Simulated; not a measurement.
# GaAl9P10: results and run times by method

The system is an interface cell of composition GaAl9P10. A run at the HSE06 level (20 atoms, 4×4×1 k mesh) took 15 s, on one NVIDIA GB300 GPU and 8 threads of an Arm Neoverse V2. Every run below took under a minute.

Cell: 20 atoms, edges of 3.868, 3.868 and 27.311 Å, angles of 90°. Single points with forces, populations and analysis of states, computed with an electronic-structure code. Settings: a 4×4×1 k mesh; no spin polarisation. Hardware for each run: one NVIDIA GB300 GPU and 8 threads of an Arm Neoverse V2.
- r²SCAN (plane waves to 500 eV with PAW): 3.1 s; gap 1.88 eV, largest force 0.049 eV/Å
- HSE06 (plane waves to 420 eV with PAW): 15 s; gap 2.25 eV, largest force 0.090 eV/Å

No cost ratio is given, since the runs differ in settings.

Times are wall-clock times, each measured once on a host shared with other jobs, which makes it rough. Other jobs may have used the GPU too. The program was a development build of December 2026, and later builds may differ in speed. Gaps lie between the cell's highest filled and lowest empty level on the k mesh. Results belong to these settings; their convergence is not shown here.
